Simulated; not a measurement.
# The cost of calculations on NiBi2

The system is a crystal of composition NiBi2. A run at the r²SCAN level (6 atoms, 10×8×10 k mesh) finished in 6.2 min, on 2 threads of an Arm Neoverse V1.

Cell: 6 atoms, space group C2/m, edges of 3.838, 5.275 and 6.353 Å, angles of 100.4°, 107.6° and 90°, 20.06 Å³ per atom. Single points with forces, populations and fields on a grid, run with an electronic-structure code. Settings: plane waves to 500 eV with PAW; a 10×8×10 k mesh; spin-polarised. Each run used 2 threads of an Arm Neoverse V1.

| Method | Gap (eV) | Pressure (GPa) | Largest force (eV/Å) | Wall time | Notes |
| --- | --- | --- | --- | --- | --- |
| PBE | none | – | 0.246 | 12 min | started from an earlier run; also DOS |
| r²SCAN | none | 15.0 | 0.403 | 6.2 min | also stress and Bader charges |

No ratio is drawn from the two times, since the runs differ in settings.

The r²SCAN run was launched with `dft run input.yaml --threads 2 --pin off --max-ram 4096MiB --backend cpu --events-out ev --progress --plain --runs-dir out`.

Each time is the wall time of a single run on a shared host, where other jobs can slow it. The program was a development build of December 2026, and later builds may differ in speed. With spin, its times can include a search for a lower state. Results belong to these settings; their convergence is not shown here.
